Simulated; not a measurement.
# Timings for Mo17S35F: PBE, HSE06 and more

The system is a supercell of composition Mo17S35F with a charge of −3 per cell. A run at the HSE06 level (53 atoms, 1×1×1 shifted k mesh) finished in 13 min, on 8 threads of an Arm Neoverse V2, building on an earlier run.

Cell: 53 atoms, edges of 9.367, 9.367 and 12.083 Å, angles of 90°, 90° and 120°, 17.32 Å³ per atom. Single points with forces, computed with an electronic-structure code. Settings: a 1×1×1 shifted k mesh; spin-polarised; total moment held.

| Method | Basis | Gap (eV) | Largest force (eV/Å) | Net moment (μB) | Wall time | Hardware | Notes |
| --- | --- | --- | --- | --- | --- | --- | --- |
| PBE | PAW (an earlier set), 550 eV | 0.13 | 0.011 | 2.00 | 3.4 s | 1 × NVIDIA H100 + 2 threads, AMD EPYC 7R13 (Zen 3) |  |
| r²SCAN | PAW (an earlier set), 500 eV | 0.30 | 0.242 | 2.00 | 8.7 s | 1 × NVIDIA H100 + 2 threads, AMD EPYC 7R13 (Zen 3) |  |
| HSE06 | PAW (an earlier set), 420 eV | 0.75 | 0.607 | 2.00 | 13 min | 8 threads, Arm Neoverse V2 | started from an earlier run; also populations, field gradients and analysis of states |
| HSE06 | PAW (an earlier set), 420 eV | 0.75 | 0.607 | 2.00 | 74 s | 1 × NVIDIA H100 + 2 threads, AMD EPYC 7R13 (Zen 3) | started from an earlier run; also populations, field gradients and analysis of states |

No ratio to PBE is drawn for r²SCAN, HSE06 (CPU) or HSE06 (GPU), since the runs differ in hardware or settings. At one k point in this cell, the results of HSE06 (CPU) and HSE06 (GPU) may be off.

The HSE06 (CPU) run was launched with `dft run input.yaml --threads 8 --pin off --max-ram 18841MiB --backend cpu --events-out ev --progress --plain --runs-dir out`.

Times are wall-clock times, each measured once on a host shared with other jobs, which makes it rough. Other jobs may have used the GPU too. The program was a development build of December 2026, and later builds may differ in speed. With spin, its times can include a search for a lower state. Gaps lie between the cell's highest filled and lowest empty level on the k mesh. The 1×1×1 mesh is coarse, and a denser one would cost more. Results belong to these settings; their convergence is not shown here.
